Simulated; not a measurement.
# VN2H4SCl: results and run times by method

VN2H4SCl (SMILES [NH2][V]([NH2])(=[S])[Cl]) has 9 atoms, and is taken here as neutral and with spin multiplicity 1. A run at the CCSD(T)/def2-TZVPP level (266 basis functions) finished in 6.4 min, on 4 threads of an Arm Neoverse V2. Every run below took under ten minutes.

Neighbour distances: V–Cl 2.18 Å, V–S 1.99 Å, V–N 1.81 Å, N–H 1.01 Å. Single points, computed with an electronic-structure code. Each one ran with 4 threads of an Arm Neoverse V2.

| Method | Basis | Energy (hartree) | Correlation energy (hartree) | HOMO–LUMO gap (eV) | Dipole (D) | Wall time | Notes |
| --- | --- | --- | --- | --- | --- | --- | --- |
| BLYP-D4 | def2-TZVPP (266 functions) | −1914.59218 | – | 2.83 | – | 3.0 s |  |
| revPBE-D4 | def2-TZVPP (266 functions) | −1914.30333 | – | 2.86 | – | 3.1 s |  |
| B97M-V | def2-TZVPP (266 functions) | −1914.07450 | – | 3.18 | – | 12 s |  |
| r²SCAN-D4 | def2-TZVPP (266 functions) | −1914.41970 | – | 3.12 | 3.98 | 7.5 s | also forces |
| HSE06-D4 | def2-TZVPP (266 functions) | −1913.87357 | – | 4.14 | – | 5.5 s |  |
| PBE0-D4 | def2-TZVPP (266 functions) | −1913.90210 | – | 4.92 | – | 5.5 s |  |
| ωB97X-V | def2-TZVPP (266 functions) | −1914.20489 | – | 9.31 | – | 13 s |  |
| B2PLYP | def2-TZVPP (266 functions) | −1914.06605 | – | – | – | 11 s | 17 frozen orbitals |
| MP2 | def2-QZVPP (467 functions) | −1912.84331 | −1.59017 | – | – | 98 s | 17 frozen orbitals |
| RPA@PBE | def2-TZVPP (266 functions) | −1913.25698 | −2.15904 | – | – | 7.0 s | 17 frozen orbitals |
| CCSD(T) | def2-TZVPP (266 functions) | −1912.72016 | −1.51364 | – | – | 6.4 min | 17 frozen orbitals |

At the same numerical settings on the same kind of machine, B2PLYP/def2-TZVPP took about 3.6 times as long as BLYP-D4/def2-TZVPP, RPA@PBE/def2-TZVPP about 2.4 times and CCSD(T)/def2-TZVPP about 130 times. No ratio to BLYP-D4/def2-TZVPP is drawn for r²SCAN-D4/def2-TZVPP or MP2/def2-QZVPP, since the runs differ in settings.

The CCSD(T)/def2-TZVPP run was launched with `dft run in.yaml --threads 4 --pin off --events-out ev --progress --plain --max-ram 10444MiB`.

Times are wall-clock times, each measured once on a shared host, where other jobs can slow it. The times of the program are those of a development build of December 2026. Unless noted, its times include a search for a lower state from other starts. The results hold for the settings shown, and need not be converged.
